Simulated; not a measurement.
# What r²SCAN and CCSD(T) cost for C7H5O

C7H5O (SMILES c1coc(-c2c[cH+]2)c1) has 13 atoms, and is taken here with a charge of +1 and with spin multiplicity 1. A run at the CCSD(T)/def2-SVP level (137 basis functions) needed 27 s, on 4 threads of an Arm Neoverse V1.

Neighbour distances: C–O 1.34 to 1.39 Å, C–C 1.35 to 1.41 Å, C–H 1.10 Å. Single points, computed with an electronic-structure code. Each one ran with 4 threads of an Arm Neoverse V1.

| Method | Basis | Energy (hartree) | Correlation energy (hartree) | Wall time | Notes |
| --- | --- | --- | --- | --- | --- |
| MP2 | def2-TZVPP (318 functions) | −343.91175 | −1.27640 | 9.9 s | 8 frozen orbitals |
| CCSD(T) | def2-SVP (137 functions) | −343.38715 | −1.13825 | 27 s | 8 frozen orbitals |

No ratio is drawn from the two times, since the runs differ in settings.

Another geometry was used too. Neighbour distances: C–O 1.31 to 1.37 Å, C–C 1.35 to 1.41 Å, C–H 1.07 to 1.08 Å. Single point, run with an electronic-structure code. Settings: def2-SVP (137 functions); no search from other starts. r²SCAN-D4 took 1.8 s on 4 threads of an Arm Neoverse V1. Result: energy −344.16161 hartree.

The CCSD(T)/def2-SVP run was launched with `dft run input.yaml --threads 4 --pin off --max-ram 7830MiB --events-out events.jsonl --progress --plain --runs-dir runs`.

Each time is the wall time of a single run on a host shared with other jobs, which makes it rough. The times of the program are those of a development build of December 2026. Unless noted, its times include a search for a lower state from other starts. Results belong to these settings; their convergence is not shown here.
